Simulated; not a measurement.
# How long does CCSD(T) take for SiNHBr?

SiNHBr (SMILES [N]=[SiH]Br) has 4 atoms, and is taken here as neutral and with spin multiplicity 2. A run at the CCSD(T)/def2-SVP level (69 basis functions) took 11 s, on 1 thread of an Arm Neoverse V1. Every run below took under a minute.

Neighbour distances: Si–Br 2.21 Å, Si–N 1.65 Å, Si–H 1.48 Å. Single points, run with an electronic-structure code. Settings: unrestricted. Hardware for each run: 1 thread of an Arm Neoverse V1.

| Method | Basis | Energy (hartree) | Correlation energy (hartree) | Dipole (D) | Wall time | Notes |
| --- | --- | --- | --- | --- | --- | --- |
| PBE0 | def2-TZVPD (146 functions) | −2918.48451 | – | 3.08 | 14 s | also forces |
| MP2 | def2-TZVPP (135 functions) | −2916.90029 | −0.52890 | – | 18 s | 15 frozen orbitals |
| CCSD(T) | def2-SVP (69 functions) | −2916.36127 | −0.48282 | – | 11 s | 15 frozen orbitals |

No ratio to PBE0/def2-TZVPD is drawn for MP2/def2-TZVPP or CCSD(T)/def2-SVP, since the runs differ in settings. ⟨S²⟩ of the unrestricted determinant reaches 1.17, against 0.75 for a pure spin state.

Another geometry was used too. Neighbour distances: Si–Br 2.28 Å, Si–N 1.60 Å, Si–H 1.45 Å. Single point, run with an electronic-structure code. Settings: def2-SVP (69 functions); unrestricted; no search from other starts. r²SCAN-D4 took 4.2 s on 1 thread of an Arm Neoverse V1. Result: energy −2918.41310 hartree.

The CCSD(T)/def2-SVP run was launched with `dft run input.yaml --threads 1 --pin off --max-ram 2610MiB --events-out events.jsonl --progress --plain --runs-dir runs`.

Times are wall-clock times, each measured once on a host shared with other jobs, which makes it rough. The times of the program are those of a development build of December 2026. Unless noted, its times include a search for a lower state from other starts. The results hold for the settings shown, and need not be converged.
